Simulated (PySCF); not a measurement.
How long does PBE0 take for C5H8F5N?

C5H8F5N (SMILES CN(C)CC(F)(F)C(F)(F)F) has 19 atoms, and is taken here as neutral and with spin multiplicity 1. An NMR calculation at the PBE0/pcSseg-1 level (227 basis functions) needed 37 s in PySCF, on 2 threads of an Intel Xeon Platinum 8488C (Sapphire Rapids).

Neighbour distances: C–F 1.32 to 1.35 Å, C–N 1.43 to 1.44 Å, C–C 1.52 to 1.54 Å, C–H 1.10 to 1.11 Å. NMR calculations, run with PySCF 2.14.0 (with in-house routines). Settings: density fitting. Each one ran with 2 threads of an Intel Xeon Platinum 8488C (Sapphire Rapids).

Method     Basis                     Mean C shielding (ppm)  Mean H shielding (ppm)  HOMO–LUMO gap (eV)  Wall time  Notes
CAM-B3LYP  pcSseg-2 (508 functions)  100.0                   28.93                   9.26                4.4 min
PBE0       pcSseg-1 (227 functions)  105.6                   28.94                   7.88                37 s       also field gradients and fields on a grid

No ratio is drawn from the two times, since the runs differ in settings.

Times are wall-clock times, each measured once on a shared host, where other jobs can slow it. The results hold for the settings shown, and need not be converged.
